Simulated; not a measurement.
What PBE and CCSD(T) cost for BSnNH5

BSnNH5 (SMILES N[BH][SnH2+]) has 8 atoms, and is taken here with a charge of +1 and with spin multiplicity 1. A run at the CCSD(T)/def2-TZVPP level (182 basis functions) needed 49 s, on 2 threads of an Arm Neoverse V2.

Neighbour distances include: B–Sn 2.28 Å, B–N 1.36 Å, Sn–H 1.70 Å, N–H 1.01 Å. Single points, computed with an electronic-structure code. Settings: def2-TZVPP (182 functions); core potential. Each run used 2 threads of an Arm Neoverse V2.

Method     Energy (hartree)  Correlation energy (hartree)  HOMO–LUMO gap (eV)  Wall time  Notes
PBE-D4     −296.56315        –                             –                   1.6 s
r²SCAN-D4  −296.70590        –                             –                   3.1 s
B3LYP-D4   −296.76957        –                             –                   2.3 s
PBE0-D4    −296.58388        –                             4.76                1.9 s
ωB97M-V    −296.58465        –                             –                   7.5 s
CCSD(T)    −295.85653        −0.66242                      –                   49 s       6 frozen orbitals

On like hardware and at like settings, r²SCAN-D4 took about 1.9 times as long as PBE-D4, ωB97M-V about 4.7 times and CCSD(T) about 30 times.

The CCSD(T) run was launched with:
    dft run in.yaml --threads 2 --pin off --events-out ev --progress --plain --max-ram 4352MiB

Times are wall-clock times, each measured once on a host shared with other jobs, which makes it rough. The program was a development build of December 2026, and later builds may differ in speed. Unless noted, its times include a search for a lower state from other starts. Results belong to these settings; their convergence is not shown here.
